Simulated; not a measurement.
# The cost of calculations on GaGeH4F

GaGeH4F has 7 atoms, and is taken here as neutral and with spin multiplicity 1. A run at the r²SCAN-D4/def2-SVP level (98 basis functions) needed 1.3 s, on 2 threads of an Arm Neoverse V2. Every run below took under ten seconds.

Neighbour distances: Ga–Ge 2.54 Å, Ga–F 1.80 Å, Ge–H 1.61 Å. No bond of normal length joins GaGeH2F, H and H, which come within 0.81 Å. Single points, run with an electronic-structure code. Each run used 2 threads of an Arm Neoverse V2.
- r²SCAN-D4 (def2-SVP, 98 functions; no search from other starts): 1.3 s; energy −4103.43875 hartree
- HF (STO-3G, 45 functions): 0.42 s; energy −4052.83490 hartree

No cost ratio is given, since the runs differ in settings.

The r²SCAN-D4/def2-SVP run was launched with `dft run input.yaml --threads 2 --pin off --max-ram 4350MiB --events-out events.jsonl --progress --plain --runs-dir runs`.

Times are wall-clock times, each measured once on a host shared with other jobs, which makes it rough. The program was a development build of December 2026, and later builds may differ in speed. Unless noted, its times include a search for a lower state from other starts. The results hold for the settings shown, and need not be converged.
